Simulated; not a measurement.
# C2H4Li2 at 2 levels of theory: results, times and hardware

C2H4Li2 has 8 atoms, and is taken here as neutral and with spin multiplicity 1. A run at the r²SCAN-D4/def2-SVP level (66 basis functions) needed 2.1 s, on 1 thread of an Arm Neoverse V2. Every run below took under ten seconds.

Neighbour distances: C–C 1.32 Å, Li–C 2.22 to 2.24 Å, Li–Li 2.30 Å, C–H 1.08 Å. Single points, computed with an electronic-structure code. Each one ran with 1 thread of an Arm Neoverse V2.

| Method | Basis | Energy (hartree) | Wall time | Notes |
| --- | --- | --- | --- | --- |
| r²SCAN-D4 | def2-SVP (66 functions) | −93.43758 | 2.1 s | no search from other starts |
| HF | STO-3G (24 functions) | −91.72775 | 0.12 s |  |

No ratio is drawn from the two times, since the runs differ in settings.

The r²SCAN-D4/def2-SVP run was launched with `dft run input.yaml --threads 1 --pin off --max-ram 2610MiB --events-out events.jsonl --progress --plain --runs-dir runs`.

Times are wall-clock times, each measured once on a host shared with other jobs, which makes it rough. The times of the program are those of a development build of December 2026. Unless noted, its times include a search for a lower state from other starts. The results hold for the settings shown, and need not be converged.
